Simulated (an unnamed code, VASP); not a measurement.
# AuHgF3: results and run times by method

The system is a crystal of composition AuHgF3. A relaxation of cell and atoms at the r²SCAN+rVV10 level (10 atoms, 6×6×4 k mesh) took 82 min in VASP, with 1 MPI rank on an AMD EPYC (Zen 5).

Starting cell: 10 atoms, space group P6_3/mmc, edges of 5.046, 5.046 and 7.197 Å, angles of 90°, 90° and 120°, 15.87 Å³ per atom. Relaxation of cell and atoms, computed with VASP 6.6.1. Settings: plane waves to 660 eV with PAW (Au, F, Hg); a 6×6×4 k mesh; no spin polarisation. r²SCAN+rVV10 took 82 min with 1 MPI rank on an AMD EPYC (Zen 5). Result: relaxed volume 15.78 Å³/atom, no gap.

The time of r²SCAN+rVV10 includes a first relaxation with PBE, which took 18 min.

Starting cell: 10 atoms, space group P6_3/mmc, edges of 6.132, 6.132 and 5.462 Å, angles of 90°, 90° and 120°, 17.78 Å³ per atom. Relaxation of cell and atoms, computed with the unnamed code. Settings: plane waves to 420 eV with PAW; a 6×6×6 k mesh; no spin polarisation. PBEsol result: relaxed volume 15.87 Å³/atom, no gap.

Each step of the r²SCAN+rVV10 run was launched with `mpirun -np 1 vasp_std > vasp.out`.

Times are wall-clock times, each measured once on a shared host, where other jobs can slow it. The unnamed code was a development build of December 2026. Results belong to these settings; their convergence is not shown here.
